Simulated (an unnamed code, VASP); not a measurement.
# The cost of calculations on Li2AuI3

The system is a crystal of composition Li2AuI3. A relaxation of cell and atoms at the r²SCAN+rVV10 level (6 atoms, 4×4×6 k mesh) took 2.5 min in the unnamed code, on 2 threads of an Arm Neoverse V1.

Starting cell: 6 atoms, space group C2/m, edges of 7.322, 7.322 and 4.285 Å, angles of 108.8°, 108.8° and 47.2°, 26.31 Å³ per atom. Relaxation of cell and atoms, computed with the unnamed code. Settings: plane waves to 500 eV with PAW; a 4×4×6 k mesh; no spin polarisation. r²SCAN+rVV10 took 2.5 min on 2 threads of an Arm Neoverse V1. Result: relaxed volume 27.06 Å³/atom, gap 0.69 eV.

The cell is the same as at the start above. Single point with forces, stress and fields on a grid, computed with VASP 6.6.1. Settings: plane waves to 750 eV with PAW (Au, I, Li_sv); a 4×4×4 k mesh; no spin polarisation; PBEsol. Result: gap 0.39 eV, pressure 0.0 GPa.

The r²SCAN+rVV10 run was launched with `dft run input.yaml --threads 2 --pin off --max-ram 2211MiB --backend cpu --events-out ev --progress --plain --runs-dir out`.

Times are wall-clock times, each measured once on a host shared with other jobs, which makes it rough. The times of the unnamed code are those of a development build of December 2026. Gaps are read on the k mesh, which can miss the band edges. The results hold for the settings shown, and need not be converged.
